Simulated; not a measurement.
# C2H8GeO2Si: results and run times by method

C2H8GeO2Si (SMILES [CH3][GeH]1[O]C[SiH2][O]1) has 14 atoms, and is taken here as neutral and with spin multiplicity 1. A run at the CCSD(T)/def2-SVP level (146 basis functions) finished in 51 s, on 2 threads of an Intel Xeon at 2.7 GHz. Every run below took under a minute.

Neighbour distances include: Ge–O 1.80 Å, Ge–C 1.94 Å, Si–O 1.68 Å, Si–C 1.93 Å. Single points, computed with an electronic-structure code. Each run used 2 threads of an Intel Xeon at 2.7 GHz.

| Method | Basis | Energy (hartree) | Correlation energy (hartree) | Wall time | Notes |
| --- | --- | --- | --- | --- | --- |
| MP2 | def2-TZVPP (326 functions) | −2595.80853 | −1.18934 | 17 s | 18 frozen orbitals |
| CCSD(T) | def2-SVP (146 functions) | −2595.01275 | −1.04629 | 51 s | 18 frozen orbitals |

No cost ratio is given, since the runs differ in settings.

Another geometry was used too. Neighbour distances include: Ge–O 1.77 to 1.79 Å, Ge–C 1.97 Å, Si–O 1.63 Å, Si–C 1.92 Å. Single point, computed with an electronic-structure code. Settings: def2-SVP (146 functions); no search from other starts. r²SCAN-D4 took 4.8 s on 2 threads of an Intel Xeon at 2.7 GHz. Result: energy −2597.35885 hartree, HOMO–LUMO gap 6.37 eV.

The CCSD(T)/def2-SVP run was launched with `dft run input.yaml --threads 2 --pin off --max-ram 5220MiB --events-out events.jsonl --progress --plain --runs-dir runs`.

Each time is the wall time of a single run on a host shared with other jobs, which makes it rough. The times of the program are those of a development build of December 2026. Unless noted, its times include a search for a lower state from other starts. Results belong to these settings; their convergence is not shown here.
